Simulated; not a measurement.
# Timings for Ga10GeO18: PBE, HSE06 and more

The system is a supercell of composition Ga10GeO18 with a charge of −1 per cell. A run at the HSE06 level (29 atoms, 1×1×1 shifted k mesh) finished in 70 s, on one NVIDIA H100 GPU and 2 threads of an AMD EPYC 7R13 (Zen 3), building on an earlier run.

Cell: 29 atoms, edges of 9.250, 5.877 and 6.416 Å, angles of 103.3°, 103.9° and 90°, 11.34 Å³ per atom. Single points with forces, computed with an electronic-structure code. Settings: a 1×1×1 shifted k mesh; spin-polarised; total moment held. Each one ran with one NVIDIA H100 GPU and 2 threads of an AMD EPYC 7R13 (Zen 3).

| Method | Basis | Gap (eV) | Largest force (eV/Å) | Net moment (μB) | Wall time | Notes |
| --- | --- | --- | --- | --- | --- | --- |
| LDA | PAW (an earlier set), 420 eV | 0.09 | 0.622 | 1.00 | 7.3 s |  |
| PBE | PAW (an earlier set), 550 eV | 0.12 | 0.011 | 1.00 | 7.0 s |  |
| r²SCAN | PAW (an earlier set), 500 eV | 0.19 | 0.462 | 1.00 | 8.4 s |  |
| HSE06 | PAW (an earlier set), 420 eV | 0.85 | 1.436 | 1.00 | 70 s | started from an earlier run; also populations, field gradients and analysis of states |

No ratio to PBE is drawn for r²SCAN or HSE06, since the runs differ in settings. The gap is 0.76 eV wider with HSE06 than with LDA. At one k point in this cell, the results of HSE06 may be off.

Times are wall-clock times, each measured once on a host shared with other jobs, which makes it rough. Other jobs may have used the GPU too. The times of the program are those of a development build of December 2026. With spin, its times can include a search for a lower state. Gaps lie between the cell's highest filled and lowest empty level on the k mesh. The 1×1×1 mesh is coarse, and a denser one would cost more. The results hold for the settings shown, and need not be converged.
